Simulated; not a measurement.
# Timings for ZrCu: PBE, r²SCAN and more

The system is a crystal of composition ZrCu. A relaxation of cell and atoms at the r²SCAN level (4 atoms, 14×12×10 k mesh) needed 35 min, on 1 thread of a virtual AMD Turin (Zen 5).

Starting cell: 4 atoms, space group P2_1/m, edges of 3.242, 4.138 and 5.510 Å, angles of 90°, 105.9° and 90°, 17.77 Å³ per atom. Relaxations of cell and atoms, run with an electronic-structure code. Settings: no spin polarisation.

| Method | Basis | k mesh | Relaxed volume (Å³/atom) | Gap (eV) | Wall time | Hardware | Notes |
| --- | --- | --- | --- | --- | --- | --- | --- |
| PBE | PAW, 420 eV | 14×10×8 | 17.64 | none | 3.0 min | 2 threads, Intel Xeon Platinum 8375C (Ice Lake) |  |
| PBEsol | PAW, 420 eV | 14×10×8 | 16.91 | none | 93 s | 4 threads, Intel Xeon Platinum 8488C (Sapphire Rapids) | also fields on a grid |
| r²SCAN | PAW, 500 eV | 14×12×10 | 17.42 | none | 35 min | 1 thread, virtual AMD Turin (Zen 5) |  |

No ratio to PBE is drawn for r²SCAN, since the runs differ in hardware and settings.

The r²SCAN run was launched with `dft run input.yaml --threads 1 --pin off --max-ram 3072MiB --backend cpu --events-out ev --progress --plain --runs-dir out`.

Each time is the wall time of a single run on a host shared with other jobs, which makes it rough. The times of the program are those of a development build of December 2026. The results hold for the settings shown, and need not be converged.
